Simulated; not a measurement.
# How long does PBE0 take for GeSiHO?

GeSiHO (SMILES [O]=[Ge]=[SiH]) has 4 atoms, and is taken here as neutral and with spin multiplicity 2. A geometry optimisation at the PBE0/def2-TZVP level (122 basis functions) needed 52 s, on 1 thread of an Intel Xeon 6975P-C (Granite Rapids).

Neighbour distances: Ge–Si 2.46 Å, Ge–O 1.59 Å, Si–H 1.51 Å. Single points, computed with an electronic-structure code. Settings: unrestricted. Hardware for each run: 1 thread of an Intel Xeon 6975P-C (Granite Rapids).

| Method | Basis | Energy (hartree) | Wall time | Notes |
| --- | --- | --- | --- | --- |
| r²SCAN-D4 | def2-SVP (69 functions) | −2441.75071 | 2.0 s | no search from other starts |
| HF | STO-3G (33 functions) | −2411.66296 | 3.9 s |  |

No ratio is drawn from the two times, since the runs differ in settings. ⟨S²⟩ of the unrestricted determinant reaches 1.48, against 0.75 for a pure spin state.

Neighbour distances at the start: Ge–Si 2.46 Å, Ge–O 1.59 Å, Si–H 1.51 Å. Geometry optimisation, computed with an electronic-structure code. Settings: def2-TZVP (122 functions); unrestricted. PBE0 took 52 s on 1 thread of an Intel Xeon 6975P-C (Granite Rapids). Result: energy −2441.82591 hartree, dipole 2.83 D.

The PBE0/def2-TZVP run was launched with `dft run in.yaml --threads 1 --pin off --events-out ev --progress --plain --max-ram 2176MiB`.

Each time is the wall time of a single run on a host shared with other jobs, which makes it rough. The program was a development build of December 2026, and later builds may differ in speed. Unless noted, its times include a search for a lower state from other starts. The results hold for the settings shown, and need not be converged.
